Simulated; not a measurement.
# The cost of calculations on C5H8Cl2Si

C5H8Cl2Si (SMILES Cl[Si]1(Cl)C=CCCC1) has 16 atoms, and is taken here as neutral and with spin multiplicity 1. A geometry optimisation at the PBE0-D4/def2-TZVP level (314 basis functions) needed 60 s, on 4 threads of an Intel Xeon Platinum 8375C (Ice Lake).

Neighbour distances at the start: Si–Cl 2.08 to 2.09 Å, Si–C 1.86 to 1.88 Å, C–C 1.36 to 1.54 Å, C–H 1.10 to 1.12 Å. Geometry optimisations, computed with an electronic-structure code.

| Method | Basis | Energy (hartree) | Dipole (D) | Wall time | Hardware |
| --- | --- | --- | --- | --- | --- |
| PBE-D4 | def2-SVP (164 functions) | −1404.05421 | 3.12 | 10 s | 4 threads, Arm Neoverse V2 |
| HF | 6-31G* (148 functions) | −1401.99444 | 4.02 | 31 s | 4 threads, Arm Neoverse V2 |
| PBE0-D4 | def2-TZVP (314 functions) | −1404.82022 | 3.23 | 60 s | 4 threads, Intel Xeon Platinum 8375C (Ice Lake) |

No ratio to PBE-D4/def2-SVP is drawn for PBE0-D4/def2-TZVP, since the runs differ in hardware and settings.

The PBE0-D4/def2-TZVP run was launched with `dft run input.yaml --threads 4 --pin off --max-ram 10240MiB --backend cpu --events-out ev --progress --plain --runs-dir out`.

Times are wall-clock times, each measured once on a shared host, where other jobs can slow it. The program was a development build of December 2026, and later builds may differ in speed. Unless noted, its times include a search for a lower state from other starts. Results belong to these settings; their convergence is not shown here.
